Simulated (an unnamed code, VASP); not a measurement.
# The cost of calculations on Si

The system is a crystal of composition Si. A run at the G₀W₀@PBE level (4 atoms, 6×6×2 k mesh) finished in 22 s in the unnamed code, on one NVIDIA H100 GPU and 2 threads of an AMD EPYC 7R13 (Zen 3).

Cell: 4 atoms, space group P6_3/mmc, edges of 3.832, 3.832 and 6.341 Å, angles of 90°, 90° and 120°, 20.16 Å³ per atom. Single points, computed with the unnamed code. Settings: no spin polarisation.

| Method | Basis | k mesh | Gap (eV) | Pressure (GPa) | Largest force (eV/Å) | Correlation energy (eV/atom) | Wall time | Hardware | Notes |
| --- | --- | --- | --- | --- | --- | --- | --- | --- | --- |
| PBE | PAW, 420 eV | 12×12×4 | 0.43 | 1.3 | 0.003 | – | 1.4 s | 4 threads, Arm Neoverse V1 | also forces, stress and bands on a path |
| r²SCAN | PAW, 500 eV | 6×6×4 | 0.61 | 0.1 | 0.008 | – | 1.2 s | 2 threads, Intel Xeon 6975P-C (Granite Rapids) | also forces and stress |
| HSE06 | PAW, 420 eV | 6×6×2 | 0.97 | −0.2 | 0.046 | – | 19 s | 4 threads, Arm Neoverse V2 | also forces, stress and bands on a path |
| PBE0 | PAW, 420 eV | 6×6×4 | 1.63 | −0.4 | 0.016 | – | 23 s | 4 threads, AMD EPYC 9R45 (Zen 5) | also forces, stress, bands on a path and fields on a grid |
| RPA@PBE | norm-conserving potentials, 490 eV | 6×6×4 | – | – | – | −6.237 | 17 min | 1 × NVIDIA H100 + 2 threads, AMD EPYC 7R13 (Zen 3) | response to 245 eV, extrapolated |
| G₀W₀@HSE06 | PAW, 420 eV | 6×6×2 | 1.16 | – | – | – | 64 s | 1 × NVIDIA H100 + 2 threads, AMD EPYC 7R13 (Zen 3) | 442 empty bands; screening to 180 eV; contour deformation |
| G₀W₀@PBE | PAW, 420 eV | 6×6×2 | 0.92 | – | – | – | 22 s | 1 × NVIDIA H100 + 2 threads, AMD EPYC 7R13 (Zen 3) | 442 empty bands; screening to 180 eV; contour deformation |
| G₀W₀@PBE0 | PAW, 420 eV | 6×6×2 | 1.31 | – | – | – | 41 s | 1 × NVIDIA H100 + 2 threads, AMD EPYC 7R13 (Zen 3) | 442 empty bands; screening to 180 eV; contour deformation |

No ratio to PBE is drawn for the higher levels, since the runs differ in hardware and settings. The 1.16 eV of G₀W₀@HSE06 is a quasiparticle gap; its starting point has 0.97 eV.

Starting cell: 4 atoms, space group P6_3/mmc, edges of 3.831, 3.831 and 6.333 Å, angles of 90°, 90° and 120°, 20.13 Å³ per atom. Relaxations of cell and atoms, computed with VASP 6.6.1. Settings: plane waves to 600 eV with PAW (Si); no spin polarisation.

| Method | k mesh | Relaxed volume (Å³/atom) | Gap (eV) | Hardware |
| --- | --- | --- | --- | --- |
| PBEsol | 9×9×4 | 20.05 | 0.33 | 1 MPI rank, Intel Xeon 6975P-C (Granite Rapids) |
| r²SCAN | 9×9×4 | 20.11 | 0.66 | 1 MPI rank, Intel Xeon 6975P-C (Granite Rapids) |
| PBE0 | 4×4×2 | 20.07 | 1.73 | 1 MPI rank, Intel Xeon Platinum 8375C (Ice Lake) |

The cell relaxes to 20.11 Å³ per atom with r²SCAN, against 20.05 with PBEsol.

The cell is the same as at the start just above. Single points, run with VASP 6.6.1. Settings: no spin polarisation.

| Method | Basis | k mesh | Gap (eV) | Pressure (GPa) | Largest force (eV/Å) | Hardware | Notes |
| --- | --- | --- | --- | --- | --- | --- | --- |
| LDA | PAW (Si), 520 eV | 8×8×4 | 0.31 | −2.0 | 0.015 | 1 MPI rank, Intel Xeon Platinum 8259CL (Cascade Lake) | also forces and stress |
| HF | PAW (Si), 520 eV | 4×4×2 | 6.52 | 2.9 | 0.083 | 1 MPI rank, Intel Xeon Platinum 8259CL (Cascade Lake) | also forces, stress and fields on a grid |
| evGW₀@LDA | PAW (Si_GW), 500 eV | 4×4×2 | 0.94 | – | – | 4 MPI ranks, Intel Xeon 6975P-C (Granite Rapids) | 343 bands; screening to 150 eV; 4 iterations; PRECFOCK = Fast |

The 0.94 eV of evGW₀@LDA is a quasiparticle gap; its starting point has 0.30 eV.

Each step of the evGW₀@LDA run was launched with `mpirun -np 4 vasp_std > vasp.out`.

Each time is the wall time of a single run on a shared host, where other jobs can slow it. Other jobs may have used the GPU too. The unnamed code was a development build of December 2026, and later builds may differ in speed. Gaps are read on the k mesh, which can miss the band edges. Results belong to these settings; their convergence is not shown here.
